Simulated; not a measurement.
# What MP2 and CCSD(T) cost for C5H10AlN

C5H10AlN (SMILES C1C[N]2CC1[CH2][AlH]2) has 17 atoms, and is taken here as neutral and with spin multiplicity 1. A run at the CCSD(T)/def2-SVP level (152 basis functions) took 35 s, on 4 threads of an Arm Neoverse V1. Every run below took under a minute.

Neighbour distances include: Al–N 1.85 Å, Al–C 1.99 Å, C–N 1.48 Å, C–C 1.55 to 1.57 Å. Single points, run with an electronic-structure code. Each one ran with 4 threads of an Arm Neoverse V1.

| Method | Basis | Energy (hartree) | Correlation energy (hartree) | Wall time | Notes |
| --- | --- | --- | --- | --- | --- |
| MP2 | def2-TZVPP (368 functions) | −492.73842 | −1.13724 | 11 s | 11 frozen orbitals |
| CCSD(T) | def2-SVP (152 functions) | −492.27413 | −1.03054 | 35 s | 11 frozen orbitals |

No ratio is drawn from the two times, since the runs differ in settings.

The CCSD(T)/def2-SVP run was launched with `dft run input.yaml --threads 4 --pin off --max-ram 7830MiB --events-out events.jsonl --progress --plain --runs-dir runs`.

Times are wall-clock times, each measured once on a host shared with other jobs, which makes it rough. The program was a development build of December 2026, and later builds may differ in speed. Unless noted, its times include a search for a lower state from other starts. Results belong to these settings; their convergence is not shown here.
